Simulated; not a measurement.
# How long does r²SCAN take for CaIn63P63?

The system is a supercell of composition CaIn63P63 with a charge of +2 per cell. A run at the r²SCAN level (127 atoms, 2×2×2 shifted k mesh) needed 52 s, on one NVIDIA H100 GPU and 4 threads of an AMD EPYC 7R13 (Zen 3). Every run below took under a minute.

Cell: 127 atoms, edges of 16.711 Å, angles of 60°, 25.98 Å³ per atom. Single points with forces, run with an electronic-structure code. Settings: spin-polarised; total moment held. Hardware for each run: one NVIDIA H100 GPU and 4 threads of an AMD EPYC 7R13 (Zen 3).
- PBE (plane waves to 420 eV with PAW (an earlier set); 1×1×1 mesh; started from an earlier run): 6.5 s; no gap, largest force 0.106 eV/Å, net moment 2.00 μB
- r²SCAN (plane waves to 500 eV with PAW (an earlier set); 2×2×2 shifted mesh): 52 s; no gap, largest force 0.186 eV/Å, net moment 2.00 μB

No ratio is drawn from the two times, since the runs differ in settings.

Each time is the wall time of a single run on a shared host, where other jobs can slow it. Other jobs may have used the GPU too. The program was a development build of December 2026, and later builds may differ in speed. With spin, its times can include a search for a lower state. The 1×1×1 mesh is coarse, and a denser one would cost more. The results hold for the settings shown, and need not be converged.
